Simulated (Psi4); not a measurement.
# What HF and HSE06 cost for CH5OSi

CH5OSi (SMILES [CH2]O[SiH3]) has 8 atoms, and is taken here as neutral and with spin multiplicity 4, which need not be its ground state. A run at the HSE06/6-311+G** level (104 basis functions) took 2.6 min in Psi4, on 1 thread of an Intel Xeon Platinum 8259CL (Cascade Lake).

Neighbour distances: Si–O 1.62 Å, C–O 1.33 Å, Si–H 1.46 Å, C–H 1.07 Å. Single points, computed with Psi4 1.11. Settings: unrestricted.

| Method | Basis | Energy (hartree) | Dipole (D) | Wall time | Hardware | Notes |
| --- | --- | --- | --- | --- | --- | --- |
| HF | 3-21G (41 functions) | −402.06938 | 5.86 | 2.4 s | 1 thread, Intel Xeon Platinum 8259CL (Cascade Lake) |  |
| B3LYP | 6-31G* (59 functions) | −405.50126 | 3.48 | 33 s | 1 thread, Intel Xeon Platinum 8259CL (Cascade Lake) | Cartesian functions |
| HSE06 | 6-311+G** (104 functions) | −405.32312 | 2.90 | 2.6 min | 1 thread, Intel Xeon Platinum 8259CL (Cascade Lake) | also forces |
| ωB97X-V | 6-311+G** (104 functions) | −405.44448 | 3.23 | 3.4 min | 1 thread, AMD EPYC 9R45 (Zen 5) |  |

No ratio to HF/3-21G is drawn for B3LYP/6-31G*, HSE06/6-311+G** or ωB97X-V/6-311+G**, since the runs differ in hardware or settings.

The HSE06/6-311+G** run was launched with `psi4 input.dat output.dat -n 1`.

Each time is the wall time of a single run on a shared host, where other jobs can slow it. The results hold for the settings shown, and need not be converged.
